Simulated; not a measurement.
# The cost of calculations on Na2O

Na2O has 3 atoms, and is taken here with a charge of −1 and with spin multiplicity 2. A run at the CCSD(T)/def2-TZVPD level (110 basis functions) finished in 12 s, on 4 threads of an Arm Neoverse V2, building on an earlier run. Every run below took under a minute.

Neighbour distances: Na–Na 3.88 Å, Na–O 2.00 Å. Single points, computed with an electronic-structure code. Settings: def2-TZVPD (110 functions); unrestricted. Each one ran with 4 threads of an Arm Neoverse V2.
- PBE-D4 (no search from other starts; started from an earlier run): 1.4 s; energy −399.53919 hartree
- r²SCAN-D4 (no search from other starts; started from an earlier run): 3.8 s; energy −399.73962 hartree
- PBE0-D4: 14 s; energy −399.54464 hartree
- CCSD(T) (3 frozen orbitals; no search from other starts; started from an earlier run): 12 s; energy −399.17803 hartree, correlation energy −0.56852 hartree

No ratio to PBE-D4 is drawn for r²SCAN-D4, PBE0-D4 or CCSD(T), because of different settings or a start from an earlier run. The highest filled level lies above zero in at least one run, where the extra charge is then held only by the finite basis. ⟨S²⟩ of the unrestricted determinant reaches 1.76, against 0.75 for a pure spin state.

The CCSD(T) run was launched with `dft run in.yaml --threads 4 --pin off --events-out ev --progress --plain --max-ram 3916MiB`.

Each time is the wall time of a single run on a host shared with other jobs, which makes it rough. The times of the program are those of a development build of December 2026. Unless noted, its times include a search for a lower state from other starts. The results hold for the settings shown, and need not be converged.
